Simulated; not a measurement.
# Timings for ZnSi18N24: PBEsol and HSE06

The system is a supercell of composition ZnSi18N24 with a charge of +1 per cell. A run at the HSE06 level (43 atoms, 1×1×1 shifted k mesh) took 17 s, on one NVIDIA GB300 GPU and 8 threads of an Arm Neoverse V2. Every run below took under a minute.

Cell: 43 atoms, edges of 7.625, 7.625 and 8.731 Å, angles of 90°, 90° and 120°, 10.22 Å³ per atom. Single point with forces, populations and analysis of states, run with an electronic-structure code. Settings: plane waves to 420 eV with PAW; a 1×1×1 shifted k mesh; spin-polarised; symmetry off. HSE06 took 17 s on one NVIDIA GB300 GPU and 8 threads of an Arm Neoverse V2. Result: gap 1.53 eV, largest force 0.152 eV/Å, net moment 1.00 μB.

Starting cell: 43 atoms, edges of 7.625, 7.625 and 8.731 Å, angles of 90°, 90° and 120°, 10.22 Å³ per atom. Its atoms' positions may differ from those above. Relaxation of the atoms, run with an electronic-structure code. Further output: populations. Settings: plane waves to 420 eV with PAW; a 1×1×1 shifted k mesh; spin-polarised; symmetry off. PBEsol took 7.3 s on one NVIDIA GB300 GPU and 8 threads of an Arm Neoverse V2. Result: gap 0.47 eV, net moment 1.00 μB.

Times are wall-clock times, each measured once on a host shared with other jobs, which makes it rough. Other jobs may have used the GPU too. The times of the program are those of a development build of December 2026. With spin, its times can include a search for a lower state. Gaps lie between the cell's highest filled and lowest empty level on the k mesh. The 1×1×1 mesh is coarse, and a denser one would cost more. The results hold for the settings shown, and need not be converged.
